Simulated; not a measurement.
# GaAlGeHO: results and run times by method

GaAlGeHO has 5 atoms, and is taken here with a charge of −1 and with spin multiplicity 3, which need not be its ground state. A run at the r²SCAN-D4/def2-SVPD level (131 basis functions) took 13 s, on 2 threads of an Arm Neoverse N1. Every run below took under a minute.

Neighbour distances: Ga–Ge 2.75 Å, Al–Ge 2.49 Å, Ga–O 1.99 Å, Al–O 1.67 Å. No bond of normal length joins GaAlGeO and H, which come within 2.28 Å. Single points, computed with an electronic-structure code. Settings: unrestricted. Each run used 2 threads of an Arm Neoverse N1.

| Method | Basis | Energy (hartree) | Wall time | Notes |
| --- | --- | --- | --- | --- |
| r²SCAN-D4 | def2-SVPD (131 functions) | −4319.43457 | 13 s | no search from other starts |
| HF | STO-3G (51 functions) | −4265.94069 | 24 s |  |

No ratio is drawn from the two times, since the runs differ in settings. ⟨S²⟩ of the unrestricted determinant reaches 3.21, against 2.00 for a pure spin state.

The r²SCAN-D4/def2-SVPD run was launched with `dft run input.yaml --threads 2 --pin off --max-ram 4350MiB --events-out events.jsonl --progress --plain --runs-dir runs`.

Times are wall-clock times, each measured once on a shared host, where other jobs can slow it. The program was a development build of December 2026, and later builds may differ in speed. Unless noted, its times include a search for a lower state from other starts. Results belong to these settings; their convergence is not shown here.
